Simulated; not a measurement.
# NbRu2Sn: results and run times by method

The system is a crystal of composition NbRu2Sn. A relaxation of cell and atoms at the r²SCAN level (4 atoms, 12×12×12 k mesh) needed 4.4 min, on 1 thread of an Arm Neoverse V2. Every run below took under five minutes.

Starting cell: 4 atoms, space group Fm-3m, edges of 4.510 Å, angles of 60°, 16.22 Å³ per atom. Relaxations of cell and atoms, run with an electronic-structure code. Settings: a 12×12×12 k mesh.
- PBE (plane waves to 420 eV with PAW; no spin polarisation): 37 s on 1 thread of an Arm Neoverse V1; relaxed volume 16.31 Å³/atom, no gap
- r²SCAN (plane waves to 500 eV with PAW; spin-polarised; also populations): 4.4 min on 1 thread of an Arm Neoverse V2; relaxed volume 16.08 Å³/atom, no gap, net moment 0.86 μB

No cost ratio is given, since the runs differ in hardware and settings.

The r²SCAN run was launched with `dft run input.yaml --threads 1 --pin off --max-ram 2560MiB --backend cpu --events-out ev --progress --plain --runs-dir out`.

Each time is the wall time of a single run on a shared host, where other jobs can slow it. The program was a development build of December 2026, and later builds may differ in speed. With spin, its times can include a search for a lower state. Some runs may not have reached the lowest state. Results belong to these settings; their convergence is not shown here.
